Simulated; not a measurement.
# C4H14CuO2S2: results and run times by method

C4H14CuO2S2 has 23 atoms, and is taken here with a charge of +1 and with spin multiplicity 1. A run at the PBE0-D4/def2-TZVP level (389 basis functions) finished in 16 s, on 4 threads of an Intel Xeon Platinum 8488C (Sapphire Rapids). Every run below took under a minute.

Neighbour distances include: Cu–S 2.34 Å, Cu–O 2.04 to 2.05 Å, C–S 1.82 to 1.84 Å, C–C 1.52 Å. Single points, run with an electronic-structure code. Settings: def2-TZVP (389 functions); no search from other starts. Each one ran with 4 threads of an Intel Xeon Platinum 8488C (Sapphire Rapids).

| Method | Energy (hartree) | HOMO–LUMO gap (eV) | Wall time | Notes |
| --- | --- | --- | --- | --- |
| PBE-D4 | −2747.26275 | 2.28 | 8.0 s | started from an earlier run |
| r²SCAN-D4 | −2747.98030 | 2.88 | 13 s | started from an earlier run |
| PBE0-D4 | −2747.34905 | 4.67 | 16 s |  |

No ratio to PBE-D4 is drawn for r²SCAN-D4 or PBE0-D4, because of different settings or a start from an earlier run.

The PBE0-D4 run was launched with `dft run in.yaml --threads 4 --pin off --events-out ev --progress --plain --max-ram 9574MiB`.

Each time is the wall time of a single run on a host shared with other jobs, which makes it rough. The times of the program are those of a development build of December 2026. Results belong to these settings; their convergence is not shown here.
